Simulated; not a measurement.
# The cost of calculations on MgAu2

The system is a crystal of composition MgAu2. A run at the r²SCAN level (6 atoms, 6×6×4 k mesh) needed 30 s, on 1 thread of an Arm Neoverse V2. Every run below took under a minute.

Cell: 6 atoms, space group C2/m, edges of 5.355, 5.355 and 7.398 Å, angles of 110.3°, 110.3° and 33.4°, 18.14 Å³ per atom. Single points with forces and stress, computed with an electronic-structure code. Settings: a 6×6×4 k mesh; no spin polarisation.

| Method | Basis | Gap (eV) | Pressure (GPa) | Largest force (eV/Å) | Wall time | Hardware |
| --- | --- | --- | --- | --- | --- | --- |
| PBE | PAW, 420 eV | none | −1.3 | 0.107 | 11 s | 1 thread, Intel Xeon Platinum 8375C (Ice Lake) |
| r²SCAN | PAW, 500 eV | none | −4.1 | 0.103 | 30 s | 1 thread, Arm Neoverse V2 |

No cost ratio is given, since the runs differ in hardware and settings.

The r²SCAN run was launched with `dft run input.yaml --threads 1 --pin off --max-ram 2560MiB --backend cpu --events-out ev --progress --plain --runs-dir out`.

Times are wall-clock times, each measured once on a shared host, where other jobs can slow it. The times of the program are those of a development build of December 2026. Results belong to these settings; their convergence is not shown here.
